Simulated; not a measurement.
# The cost of calculations on CH2NOS

CH2NOS has 6 atoms, and is taken here with a charge of −1 and with spin multiplicity 1. A run at the CCSD(T)/def2-TZVPPD level (199 basis functions) finished in 9.1 min, on 2 threads of an Arm Neoverse V2.

Neighbour distances include: S–O 1.79 Å, N–S 2.09 Å, C–O 1.36 Å, C–N 1.23 Å. The geometry need not be a minimum. Single points with forces, computed with an electronic-structure code. Settings: def2-TZVPPD (199 functions). Each run used 2 threads of an Arm Neoverse V2.

| Method | Energy (hartree) | Correlation energy (hartree) | HOMO–LUMO gap (eV) | Wall time | Notes |
| --- | --- | --- | --- | --- | --- |
| PBE-D4 | −567.17558 | – | – | 2.3 s |  |
| r²SCAN-D4 | −567.40243 | – | – | 4.1 s |  |
| PBE0-D4 | −567.18891 | – | 4.38 | 3.2 s |  |
| ωB97M-V | −567.43778 | – | – | 10 s |  |
| CCSD(T) | −566.72459 | −0.87689 | – | 9.1 min | 8 frozen orbitals |

At the same numerical settings on the same kind of machine, r²SCAN-D4 took about 1.8 times as long as PBE-D4, ωB97M-V about 4.3 times and CCSD(T) about 240 times.

The CCSD(T) run was launched with `dft run in.yaml --threads 2 --pin off --events-out ev --progress --plain --max-ram 3481MiB`.

Times are wall-clock times, each measured once on a shared host, where other jobs can slow it. The program was a development build of December 2026, and later builds may differ in speed. Unless noted, its times include a search for a lower state from other starts. The results hold for the settings shown, and need not be converged.
